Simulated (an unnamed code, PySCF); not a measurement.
Timings for C5H12P: r²SCAN and more

C5H12P (SMILES CC=C[PH2+]CC) has 18 atoms, and is taken here with a charge of +1 and with spin multiplicity 1.

Neighbour distances: C–P 1.77 to 1.82 Å, C–C 1.34 to 1.53 Å, P–H 1.38 Å, C–H 1.08 to 1.10 Å. Single points, run with the unnamed code. Each run used 4 threads of an Arm Neoverse V2.

Method     Basis                     Energy (hartree)  Wall time  Notes
r²SCAN-D4  def2-SVP (148 functions)  −538.44101        1.5 s      no search from other starts
HF         STO-3G (46 functions)     −530.75814        0.14 s

No ratio is drawn from the two times, since the runs differ in settings.

Another geometry was used too. Neighbour distances: C–P 1.77 to 1.81 Å, C–C 1.35 to 1.52 Å, P–H 1.41 Å, C–H 1.10 Å. NMR calculation, run with PySCF 2.14.0 (with in-house routines). Settings: pcSseg-1 (169 functions); density fitting; CAM-B3LYP. Result: mean C shielding 114.7 ppm, mean H shielding 27.84 ppm, HOMO–LUMO gap 9.59 eV.

The r²SCAN-D4/def2-SVP run was launched with:
    dft run input.yaml --threads 4 --pin off --max-ram 7830MiB --events-out events.jsonl --progress --plain --runs-dir runs

Each time is the wall time of a single run on a shared host, where other jobs can slow it. The times of the unnamed code are those of a development build of December 2026. Unless noted, its times include a search for a lower state from other starts. Results belong to these settings; their convergence is not shown here.
